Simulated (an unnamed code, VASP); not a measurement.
Timings for PbS2: PBE, HSE06 and more

The system is a crystal of composition PbS2. A run at the HSE06 level (3 atoms, 4×4×4 k mesh) took 11 min in VASP, with 1 MPI rank on an Intel Xeon Platinum 8481C (Sapphire Rapids).

Cell: 3 atoms, space group Fm-3m, edges of 4.759 Å, angles of 60°, 25.41 Å³ per atom. Single points, computed with VASP 6.6.1. Settings: a 4×4×4 k mesh; no spin polarisation.

Method  Basis                  Gap (eV)  Pressure (GPa)  Wall time  Hardware                                                 Notes
PBE     PAW (Pb_d, S), 500 eV  none      1.0             14 s       1 MPI rank, Intel Xeon Platinum 8481C (Sapphire Rapids)
r²SCAN  PAW (Pb_d, S), 520 eV  none      −0.5            40 s       1 MPI rank, AMD EPYC 9R45 (Zen 5)                        also fields on a grid
HF      PAW (Pb_d, S), 400 eV  none      −3.8            51 min     1 MPI rank, Intel Xeon
HSE06   PAW (Pb_d, S), 400 eV  none      −2.3            11 min     1 MPI rank, Intel Xeon Platinum 8481C (Sapphire Rapids)

No ratio to PBE is drawn for r²SCAN or HSE06, since the runs differ in hardware or settings. The times of r²SCAN, HF and HSE06 include a first step with PBE, which took 6.6 s, 5.4 s and 8.0 s.

Starting cell: 3 atoms, space group Fm-3m, edges of 4.804 Å, angles of 60°, 26.14 Å³ per atom. Relaxation of cell and atoms, run with the unnamed code. Settings: plane waves to 500 eV with PAW; a 6×6×6 k mesh; no spin polarisation; r²SCAN. Result: relaxed volume 25.41 Å³/atom, no gap.

Each step of the HSE06 run was launched with:
    mpirun -np 1 vasp_std > vasp.out

Times are wall-clock times, each measured once on a host shared with other jobs, which makes it rough. The unnamed code was a development build of December 2026. The results hold for the settings shown, and need not be converged.
